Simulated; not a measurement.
# How long does CCSDT(Q) take for GaP2H?

GaP2H has 4 atoms, and is taken here with a charge of +1 and with spin multiplicity 2. A run at the CCSDT(Q)/cc-pVDZ level (68 basis functions) needed 4.0 min, on 1 thread of an Arm Neoverse V2.

Neighbour distances: Ga–P 2.39 Å, P–P 1.99 Å, Ga–H 1.62 Å. Single points, run with an electronic-structure code. Settings: cc-pVDZ (68 functions). Each one ran with 1 thread of an Arm Neoverse V2.

| Method | Energy (hartree) | Correlation energy (hartree) | Wall time | Notes |
| --- | --- | --- | --- | --- |
| PBE | −2607.18805 | – | 21 s | unrestricted |
| B97M-V | −2607.24404 | – | 72 s | unrestricted |
| r²SCAN | −2607.72017 | – | 37 s | unrestricted |
| HF | −2604.97091 | – | 11 s | unrestricted |
| B3LYP | −2607.87176 | – | 18 s | unrestricted |
| PBE0 | −2607.27344 | – | 18 s | unrestricted |
| ωB97M-V | −2607.64409 | – | 42 s | unrestricted |
| B2PLYP | −2607.10820 | – | 20 s | 24 frozen orbitals; unrestricted |
| MP2 | −2605.21174 | −0.26040 | 2.7 s | 24 frozen orbitals; restricted open-shell; no search from other starts |
| RPA@PBE | −2605.39343 | −0.48287 | 27 s | 24 frozen orbitals; unrestricted |
| CCSD(T) | −2605.27119 | −0.30028 | 1.9 min | 24 frozen orbitals; unrestricted |
| CCSDT(Q) | −2605.27711 | −0.30620 | 4.0 min | 24 frozen orbitals; unrestricted |

No ratio to PBE is drawn for the higher levels, because of different settings or searches for a lower state. ⟨S²⟩ of the unrestricted determinant reaches 1.51, against 0.75 for a pure spin state. CCSDT(Q) lies 5.92 millihartree below CCSD(T). The T1 diagnostic reaches 0.098, so coupled cluster is less dependable here than usual.

The CCSDT(Q) run was launched with `dft run in.yaml --threads 1 --pin off --events-out ev --progress --plain --max-ram 2393MiB`.

Each time is the wall time of a single run on a host shared with other jobs, which makes it rough. The times of the program are those of a development build of December 2026. Unless noted, its times include a search for a lower state from other starts. The results hold for the settings shown, and need not be converged.
